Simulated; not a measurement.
# The cost of calculations on CH4FNS

CH4FNS (SMILES FCNS) has 8 atoms, and is taken here as neutral and with spin multiplicity 1. A run at the CCSD(T)/def2-TZVP level (154 basis functions) finished in 29 s, on 2 threads of an Arm Neoverse V1.

Neighbour distances include: N–S 1.72 Å, C–F 1.40 Å, C–N 1.41 Å, S–H 1.37 Å. Single points, run with an electronic-structure code. Each one ran with 2 threads of an Arm Neoverse V1.

| Method | Basis | Energy (hartree) | Correlation energy (hartree) | HOMO–LUMO gap (eV) | Dipole (D) | Wall time | Notes |
| --- | --- | --- | --- | --- | --- | --- | --- |
| PBE0 | def2-TZVPD (196 functions) | −593.03240 | – | 7.09 | 1.11 | 4.8 s | also forces |
| CCSD(T) | def2-TZVP (154 functions) | −592.54570 | −0.85975 | – | – | 29 s | 8 frozen orbitals |

No ratio is drawn from the two times, since the runs differ in settings.

Another geometry was used too. Neighbour distances include: N–S 1.70 Å, C–F 1.37 Å, C–N 1.43 Å, S–H 1.34 Å. Single point, computed with an electronic-structure code. Settings: def2-SVP (80 functions); no search from other starts. r²SCAN-D4 took 1.1 s on 2 threads of an Arm Neoverse V1. Result: energy −592.86383 hartree.

The CCSD(T)/def2-TZVP run was launched with `dft run input.yaml --threads 2 --pin off --max-ram 4350MiB --events-out events.jsonl --progress --plain --runs-dir runs`.

Each time is the wall time of a single run on a shared host, where other jobs can slow it. The times of the program are those of a development build of December 2026. Unless noted, its times include a search for a lower state from other starts. Results belong to these settings; their convergence is not shown here.
